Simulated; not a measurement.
# How long does r²SCAN take for Tl4PbN2?

The system is a crystal of composition Tl4PbN2. A run at the r²SCAN level (7 atoms, 6×6×4 k mesh) took 30 s, on 1 thread of an Intel Xeon Platinum 8488C (Sapphire Rapids). Every run below took under a minute.

Cell: 7 atoms, space group P6/mmm, edges of 5.499, 5.499 and 11.473 Å, angles of 90°, 90° and 120°, 42.92 Å³ per atom. Single points with forces and stress, computed with an electronic-structure code. Settings: no spin polarisation. Each one ran with 1 thread of an Intel Xeon Platinum 8488C (Sapphire Rapids).

| Method | Basis | k mesh | Gap (eV) | Pressure (GPa) | Largest force (eV/Å) | Wall time |
| --- | --- | --- | --- | --- | --- | --- |
| PBE | PAW, 420 eV | 6×6×2 | none | 0.0 | 0.008 | 7.7 s |
| r²SCAN | PAW, 500 eV | 6×6×4 | none | −0.9 | 1.291 | 30 s |

No ratio is drawn from the two times, since the runs differ in settings.

The r²SCAN run was launched with `dft run input.yaml --threads 1 --pin off --max-ram 2560MiB --backend cpu --events-out ev --progress --plain --runs-dir out`.

Times are wall-clock times, each measured once on a host shared with other jobs, which makes it rough. The program was a development build of December 2026, and later builds may differ in speed. Results belong to these settings; their convergence is not shown here.
